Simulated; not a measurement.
# Timings for H6S3: PBE, B3LYP and more

H6S3 (SMILES S.S.[SH2+]) has 9 atoms, and is taken here with a charge of +1 and with spin multiplicity 2. A geometry optimisation at the B3LYP-D4/def2-TZVPP level (210 basis functions) took 51 s, on 4 threads of an Intel Xeon at 2.7 GHz. Every run below took under a minute.

Neighbour distances at the start: S–H 1.37 Å. No bond of normal length joins H2S, H2S and H2S, which come within 39.60 Å. Geometry optimisations, computed with an electronic-structure code. Settings: unrestricted. Hardware for each run: 4 threads of an Intel Xeon at 2.7 GHz.

| Method | Basis | Energy (hartree) | Wall time |
| --- | --- | --- | --- |
| PBE-D4 | def2-SVP (84 functions) | −1196.97989 | 9.3 s |
| r²SCAN-D4 | def2-TZVPP (210 functions) | −1197.83293 | 39 s |
| HF | 6-31G* (69 functions) | −1195.66171 | 4.4 s |
| B3LYP-D4 | def2-TZVPP (210 functions) | −1197.97552 | 51 s |
| PBE0-D4 | def2-TZVPP (210 functions) | −1197.47571 | 52 s |

No ratio to PBE-D4/def2-SVP is drawn for r²SCAN-D4/def2-TZVPP, B3LYP-D4/def2-TZVPP or PBE0-D4/def2-TZVPP, since the runs differ in settings.

The B3LYP-D4/def2-TZVPP run was launched with `dft run input.yaml --threads 4 --pin off --max-ram 10240MiB --backend cpu --events-out ev --progress --plain --runs-dir out`.

Each time is the wall time of a single run on a shared host, where other jobs can slow it. The program was a development build of December 2026, and later builds may differ in speed. Unless noted, its times include a search for a lower state from other starts. Results belong to these settings; their convergence is not shown here.
